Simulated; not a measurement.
InAlNH3Cl at 4 levels of theory: results, times and hardware

InAlNH3Cl has 7 atoms, and is taken here with a charge of −1 and with spin multiplicity 1. A run at the CCSD(T)/def2-SVPD level (127 basis functions) finished in 6.9 s, on 2 threads of an Intel Xeon 6975P-C (Granite Rapids). Every run below took under ten seconds.

Neighbour distances include: In–Al 3.00 Å, In–N 2.11 Å, Al–Cl 2.25 Å, Al–N 1.82 Å. Single points, run with an electronic-structure code. Settings: core potential. Each run used 2 threads of an Intel Xeon 6975P-C (Granite Rapids).

Method   Basis                        Energy (hartree)  Correlation energy (hartree)  HOMO–LUMO gap (eV)  Wall time  Notes
PBE0     def2-TZVPD (209 functions)   −949.21837        –                             4.44                4.5 s      also forces
MP2      def2-TZVPPD (243 functions)  −947.82432        −0.79329                      –                   5.1 s      15 frozen orbitals
CCSD(T)  def2-SVPD (127 functions)    −947.29195        −0.56111                      –                   6.9 s      15 frozen orbitals

No ratio to PBE0/def2-TZVPD is drawn for MP2/def2-TZVPPD or CCSD(T)/def2-SVPD, since the runs differ in settings.

Another geometry was used too. Neighbour distances include: In–Al 2.90 Å, In–N 2.07 Å, Al–Cl 2.09 Å, Al–N 1.81 Å. Single point, computed with an electronic-structure code. Settings: def2-SVPD (127 functions); no search from other starts; core potential. r²SCAN-D4 took 1.4 s on 2 threads of an Intel Xeon 6975P-C (Granite Rapids). Result: energy −949.21202 hartree, HOMO–LUMO gap 2.68 eV.

The CCSD(T)/def2-SVPD run was launched with:
    dft run input.yaml --threads 2 --pin off --max-ram 4350MiB --events-out events.jsonl --progress --plain --runs-dir runs

Times are wall-clock times, each measured once on a shared host, where other jobs can slow it. The times of the program are those of a development build of December 2026. Unless noted, its times include a search for a lower state from other starts. Results belong to these settings; their convergence is not shown here.
